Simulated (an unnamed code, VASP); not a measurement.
# How long does r²SCAN take for BaCdCl4?

The system is a periodic cell of composition BaCdCl4. A relaxation of cell and atoms at the r²SCAN+rVV10 level (6 atoms, 6×6×6 k mesh) took 96 s in the unnamed code, on 2 threads of an AMD EPYC 7R13 (Zen 3).

Starting cell: 6 atoms, edges of 6.191 Å, angles of 101.6°, 113.6° and 113.5°, 30.02 Å³ per atom. Relaxation of cell and atoms, run with the unnamed code. Further output: fields on a grid. Settings: plane waves to 500 eV with PAW; a 6×6×6 k mesh; no spin polarisation. r²SCAN+rVV10 took 96 s on 2 threads of an AMD EPYC 7R13 (Zen 3). Result: relaxed volume 30.42 Å³/atom, gap 4.29 eV.

The cell is the same as at the start above. Single point with forces, stress and fields on a grid, run with VASP 6.6.1. Settings: plane waves to 500 eV with PAW (Ba_sv, Cd, Cl); a 6×6×6 k mesh; no spin polarisation; PBEsol. Result: gap 3.71 eV, pressure 0.4 GPa, largest force 0.036 eV/Å.

The r²SCAN+rVV10 run was launched with `dft run input.yaml --threads 2 --pin off --max-ram 20275MiB --backend cpu --events-out ev --progress --plain --runs-dir out`.

Times are wall-clock times, each measured once on a shared host, where other jobs can slow it. The unnamed code was a development build of December 2026, and later builds may differ in speed. Gaps are read on the k mesh, which can miss the band edges. Results belong to these settings; their convergence is not shown here.
